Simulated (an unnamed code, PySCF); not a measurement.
# C7H14: results and run times by method

C7H14 (SMILES CC1(C)CCCC1) has 21 atoms, and is taken here as neutral and with spin multiplicity 1. A run at the CCSD(T)/def2-TZVPP level (413 basis functions) needed 22 s in the unnamed code, on one NVIDIA H100 GPU and 2 threads of an AMD EPYC 7R13 (Zen 3).

Neighbour distances: C–C 1.52 to 1.55 Å, C–H 1.09 to 1.10 Å. Single points, run with the unnamed code. Hardware for each run: one NVIDIA H100 GPU and 2 threads of an AMD EPYC 7R13 (Zen 3).

| Method | Basis | Energy (hartree) | Correlation energy (hartree) | HOMO–LUMO gap (eV) | Dipole (D) | Wall time | Notes |
| --- | --- | --- | --- | --- | --- | --- | --- |
| BLYP-D4 | def2-TZVPP (413 functions) | −275.14473 | – | 7.25 | – | 4.9 s |  |
| revPBE-D4 | def2-TZVPP (413 functions) | −275.25011 | – | 7.39 | – | 3.3 s |  |
| B97M-V | def2-TZVPP (413 functions) | −275.29797 | – | 7.80 | – | 5.5 s |  |
| r²SCAN-D4 | def2-TZVPP (413 functions) | −275.11357 | – | 8.24 | 0.05 | 4.1 s | also forces |
| HSE06-D4 | def2-TZVPP (413 functions) | −274.94002 | – | 8.67 | – | 3.7 s |  |
| PBE0-D4 | def2-TZVPP (413 functions) | −274.95907 | – | 9.44 | – | 3.7 s |  |
| ωB97X-V | def2-TZVPP (413 functions) | −275.21594 | – | 13.67 | – | 6.0 s |  |
| B2PLYP | def2-TZVPP (413 functions) | −275.01343 | – | – | – | 4.1 s | 7 frozen orbitals |
| MP2 | def2-QZVPP (819 functions) | −274.64076 | −1.29746 | – | – | 14 s | 7 frozen orbitals |
| RPA@PBE | def2-TZVPP (413 functions) | −275.31015 | −2.04274 | – | – | 4.4 s | 7 frozen orbitals |
| CCSD(T) | def2-TZVPP (413 functions) | −274.67555 | −1.34476 | – | – | 22 s | 7 frozen orbitals |

No ratio to BLYP-D4/def2-TZVPP is drawn for the higher levels, because of different settings or a GPU on a shared host.

Neighbour distances: C–C 1.52 to 1.55 Å, C–H 1.09 to 1.10 Å. Single points, run with PySCF 2.14.0. Settings: def2-SVP (168 functions). Each run used 1 thread of an Intel Xeon at 2.7 GHz.

| Method | Energy (hartree) | HOMO–LUMO gap (eV) | Dipole (D) | Notes |
| --- | --- | --- | --- | --- |
| r²SCAN | −274.80530 | 8.64 | 0.02 |  |
| PBE0 | −274.65130 | 9.98 | 0.02 |  |
| B2PLYP | −274.64659 | – | – | 7 frozen orbitals |

The CCSD(T)/def2-TZVPP run was launched with `dft run in.yaml --threads 2 --pin off --events-out ev --progress --plain --max-ram 20480MiB --backend cuda --devices 0, --max-vram 18GiB`.

Each time is the wall time of a single run on a shared host, where other jobs can slow it. Other jobs may have used the GPU too. The times of the unnamed code are those of a development build of December 2026. Unless noted, its times include a search for a lower state from other starts. Results belong to these settings; their convergence is not shown here.
